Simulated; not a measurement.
# How long does HSE06 take for Sn7O15F?

The system is a supercell of composition Sn7O15F with a charge of −1 per cell. A run at the HSE06 level (23 atoms, 1×1×1 shifted k mesh) needed 82 s, on 8 threads of an Arm Neoverse V2, building on an earlier run. Every run below took under five minutes.

Cell: 23 atoms, edges of 6.827, 6.827 and 6.476 Å, angles of 90°, 13.12 Å³ per atom. Single points with forces, run with an electronic-structure code. Settings: a 1×1×1 shifted k mesh; spin-polarised; total moment held. Each run used 8 threads of an Arm Neoverse V2.
- PBE (plane waves to 550 eV with PAW (an earlier set)): 5.6 s; gap 0.24 eV, largest force 0.022 eV/Å, net moment 2.00 μB
- r²SCAN (plane waves to 500 eV with PAW (an earlier set)): 7.6 s; gap 0.19 eV, largest force 0.545 eV/Å, net moment 2.00 μB
- HSE06 (plane waves to 420 eV with PAW (an earlier set); started from an earlier run; also populations, field gradients and analysis of states): 82 s; gap 0.85 eV, largest force 1.618 eV/Å, net moment 2.00 μB

No ratio to PBE is drawn for r²SCAN or HSE06, since the runs differ in settings. At one k point in this cell, the results of HSE06 may be off.

The HSE06 run was launched with `dft run input.yaml --threads 8 --pin off --max-ram 18841MiB --backend cpu --events-out ev --progress --plain --runs-dir out`.

Times are wall-clock times, each measured once on a host shared with other jobs, which makes it rough. The program was a development build of December 2026, and later builds may differ in speed. With spin, its times can include a search for a lower state. Gaps lie between the cell's highest filled and lowest empty level on the k mesh. The 1×1×1 mesh is coarse, and a denser one would cost more. Results belong to these settings; their convergence is not shown here.
